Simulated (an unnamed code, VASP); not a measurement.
# VP2: results and run times by method

The system is a crystal of composition VP2. A run at the r²SCAN level (9 atoms, 7×7×3 k mesh) took 11 min in VASP, with 1 MPI rank on an Intel Xeon Platinum 8488C (Sapphire Rapids).

Starting cell: 6 atoms, space group C2/m, edges of 4.449, 4.449 and 7.070 Å, angles of 117.3°, 117.3° and 40.1°, 13.12 Å³ per atom. Relaxation of cell and atoms, computed with the unnamed code. Further output: fields on a grid. Settings: plane waves to 420 eV with PAW; a 14×14×6 k mesh; no spin polarisation; PBE-D3(BJ). Result: relaxed volume 13.12 Å³/atom, no gap.

Another cell: 9 atoms, space group C2/m, edges of 3.032, 6.318 and 7.804 Å, angles of 109.8°, 90° and 103.9°, 15.11 Å³ per atom. Single point with forces, stress and fields on a grid, computed with VASP 6.6.1. Settings: plane waves to 550 eV with PAW (P, V_sv); a 7×7×3 k mesh; no spin polarisation. r²SCAN took 11 min with 1 MPI rank on an Intel Xeon Platinum 8488C (Sapphire Rapids). Result: no gap, pressure 5.4 GPa, largest force 1.467 eV/Å.

The forces show that the atoms are well away from equilibrium. The time of r²SCAN includes a first step with PBE, which took 3.3 min. A busy host probably lengthened the run of r²SCAN.

Each step of the r²SCAN run was launched with `mpirun -np 1 vasp_std > vasp.out`.

Each time is the wall time of a single run on a host shared with other jobs, which makes it rough. The unnamed code was a development build of December 2026. The results hold for the settings shown, and need not be converged.
